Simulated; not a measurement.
# How long does r²SCAN take for GePNH3F?

GePNH3F (SMILES N=[PH]=[GeH][F]) has 7 atoms, and is taken here as neutral and with spin multiplicity 1. A run at the r²SCAN-D4/def2-SVP level (93 basis functions) needed 0.74 s, on 2 threads of an Intel Xeon 6975P-C (Granite Rapids).

Neighbour distances include: Ge–P 2.51 Å, Ge–F 1.80 Å, P–N 1.55 Å, Ge–H 1.85 Å. Single points, computed with an electronic-structure code. Each one ran with 2 threads of an Intel Xeon 6975P-C (Granite Rapids).

| Method | Basis | Energy (hartree) | HOMO–LUMO gap (eV) | Wall time | Notes |
| --- | --- | --- | --- | --- | --- |
| r²SCAN-D4 | def2-SVP (93 functions) | −2574.12328 | 3.06 | 0.74 s | no search from other starts |
| HF | STO-3G (40 functions) | −2542.00773 | – | 0.14 s |  |

No ratio is drawn from the two times, since the runs differ in settings.

The r²SCAN-D4/def2-SVP run was launched with `dft run input.yaml --threads 2 --pin off --max-ram 4350MiB --events-out events.jsonl --progress --plain --runs-dir runs`.

Each time is the wall time of a single run on a host shared with other jobs, which makes it rough. The program was a development build of December 2026, and later builds may differ in speed. Unless noted, its times include a search for a lower state from other starts. Results belong to these settings; their convergence is not shown here.
